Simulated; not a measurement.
Timings for SnSiH2O2: r²SCAN, CCSD(T) and more

SnSiH2O2 has 6 atoms, and is taken here as neutral and with spin multiplicity 1. A run at the CCSD(T)/def2-TZVP level (161 basis functions) took 19 s, on 2 threads of an Intel Xeon Platinum 8259CL (Cascade Lake). Every run below took under a minute.

Neighbour distances: Sn–Si 2.73 Å, Sn–O 2.05 Å, Si–O 1.68 Å, Si–H 1.49 Å. Single points, run with an electronic-structure code. Settings: core potential. Each run used 2 threads of an Intel Xeon Platinum 8259CL (Cascade Lake).

Method   Basis                       Energy (hartree)  Correlation energy (hartree)  HOMO–LUMO gap (eV)  Dipole (D)  Wall time  Notes
PBE0     def2-TZVPD (197 functions)  −655.37402        –                             5.59                3.06        6.6 s      also forces
CCSD(T)  def2-TZVP (161 functions)   −654.30425        −0.92265                      –                   –           19 s       11 frozen orbitals

No cost ratio is given, since the runs differ in settings.

Another geometry was used too. Neighbour distances: Sn–Si 2.76 Å, Sn–O 2.08 Å, Si–O 1.66 Å, Si–H 1.45 Å. Single point, run with an electronic-structure code. Settings: def2-SVP (82 functions); no search from other starts; core potential. r²SCAN-D4 took 1.3 s on 2 threads of an Intel Xeon Platinum 8259CL (Cascade Lake). Result: energy −655.31928 hartree, HOMO–LUMO gap 3.47 eV.

The CCSD(T)/def2-TZVP run was launched with:
    dft run input.yaml --threads 2 --pin off --max-ram 4350MiB --events-out events.jsonl --progress --plain --runs-dir runs

Times are wall-clock times, each measured once on a shared host, where other jobs can slow it. The times of the program are those of a development build of December 2026. Unless noted, its times include a search for a lower state from other starts. Results belong to these settings; their convergence is not shown here.
